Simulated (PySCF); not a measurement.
# Timings for CaBH5F: CAM-B3LYP and PBE0

CaBH5F has 8 atoms, and is taken here with a charge of +1 and with spin multiplicity 1. An NMR calculation at the PBE0/aug-pcSseg-2 level (278 basis functions) took 48 s in PySCF, on 1 thread of an Intel Xeon Platinum 8259CL (Cascade Lake). Every run below took under a minute.

Neighbour distances include: Ca–F 2.31 Å, Ca–B 2.31 Å, Ca–H 2.15 Å, F–H 0.93 Å. TDDFT calculation with polarisability, computed with PySCF 2.14.0 (with in-house routines). Settings: def2-SVPD (110 functions); density fitting. CAM-B3LYP (6 singlets and 2 triplets) took 11 s on 1 thread of an Intel Xeon Platinum 8259CL (Cascade Lake). Result: lowest singlet excitation 5.88 eV, HOMO–LUMO gap 8.60 eV.

The geometry is the same as above. NMR calculation with field gradients, run with PySCF 2.14.0 (with in-house routines). Settings: aug-pcSseg-2 (278 functions); density fitting. PBE0 took 48 s on 1 thread of an Intel Xeon Platinum 8259CL (Cascade Lake). Result: mean H shielding 28.91 ppm, HOMO–LUMO gap 6.60 eV.

Each time is the wall time of a single run on a host shared with other jobs, which makes it rough. Results belong to these settings; their convergence is not shown here.
